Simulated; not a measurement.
# The cost of calculations on In7GaP8

The system is a periodic cell of composition In7GaP8. A run at the r²SCAN level (64 atoms, 1×1×1 shifted k mesh) needed 20 s, on one NVIDIA H100 GPU and 4 threads of an AMD EPYC 7R13 (Zen 3). Every run below took under a minute.

Cell: 64 atoms, edges of 11.645 Å, angles of 90°, 24.67 Å³ per atom. Single point with forces, populations and analysis of states, computed with an electronic-structure code. Settings: plane waves to 500 eV with PAW; a 1×1×1 shifted k mesh; no spin polarisation; symmetry off. r²SCAN took 20 s on one NVIDIA H100 GPU and 4 threads of an AMD EPYC 7R13 (Zen 3). Result: gap 2.07 eV, largest force 0.055 eV/Å.

Starting cell: 64 atoms, space group P1, edges of 11.651 Å, angles of 90°, 24.71 Å³ per atom. Relaxation of the atoms and part of the cell, run with an electronic-structure code. Further output: populations and fields on a grid. Settings: plane waves to 420 eV with PAW; a 1×1×1 shifted k mesh; no spin polarisation; symmetry off. PBEsol took 32 s on one NVIDIA H100 GPU and 4 threads of an AMD EPYC 7R13 (Zen 3). Result: relaxed volume 24.67 Å³/atom, gap 1.61 eV.

The r²SCAN run was launched with `dft run in.yaml --threads 4 --pin off --max-ram 61750MiB --runs-dir r --events-out ev --progress --plain --backend cuda --devices 0, --max-vram 37GiB`.

Each time is the wall time of a single run on a shared host, where other jobs can slow it. Other jobs may have used the GPU too. The program was a development build of December 2026, and later builds may differ in speed. Gaps are read on the k mesh, which can miss the band edges. Results belong to these settings; their convergence is not shown here.
